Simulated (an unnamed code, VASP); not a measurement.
# What PBE and HSE06 cost for PdAg

The system is a crystal of composition PdAg. A run at the HSE06 level (2 atoms, 6×6×6 k mesh) took 13 s in the unnamed code, on one NVIDIA H100 GPU and 2 threads of an AMD EPYC 7R13 (Zen 3).

Cell: 2 atoms, space group R-3m, edges of 4.913 Å, angles of 33.4°, 16.00 Å³ per atom. Single points with forces and stress, run with the unnamed code. Settings: plane waves to 420 eV with PAW; a 6×6×6 k mesh; no spin polarisation.

| Method | Gap (eV) | Pressure (GPa) | Wall time | Hardware |
| --- | --- | --- | --- | --- |
| PBE | none | 3.1 | 1.4 s | 1 thread, Arm Neoverse V2 |
| HSE06 | none | 0.5 | 13 s | 1 × NVIDIA H100 + 2 threads, AMD EPYC 7R13 (Zen 3) |
| PBE0 | none | 0.6 | 32 s | 2 threads, Arm Neoverse V1 |

No ratio to PBE is drawn for HSE06 or PBE0, since the runs differ in hardware and settings.

Another cell: 2 atoms, space group R3m, edges of 4.913 Å, angles of 33.4°, 16.00 Å³ per atom. Single point with forces and stress, run with VASP 6.6.1. Settings: plane waves to 520 eV with PAW (Ag, Pd); a 3×3×3 k mesh; no spin polarisation. r²SCAN result: no gap, pressure 24.2 GPa, largest force 5.162 eV/Å.

The forces show that the atoms are well away from equilibrium.

Each step of the r²SCAN run was launched with `mpirun -np 1 vasp_std > vasp.out`.

Times are wall-clock times, each measured once on a shared host, where other jobs can slow it. Other jobs may have used the GPU too. The times of the unnamed code are those of a development build of December 2026. The 3×3×3 mesh is coarse, and a denser one would cost more. Results belong to these settings; their convergence is not shown here.
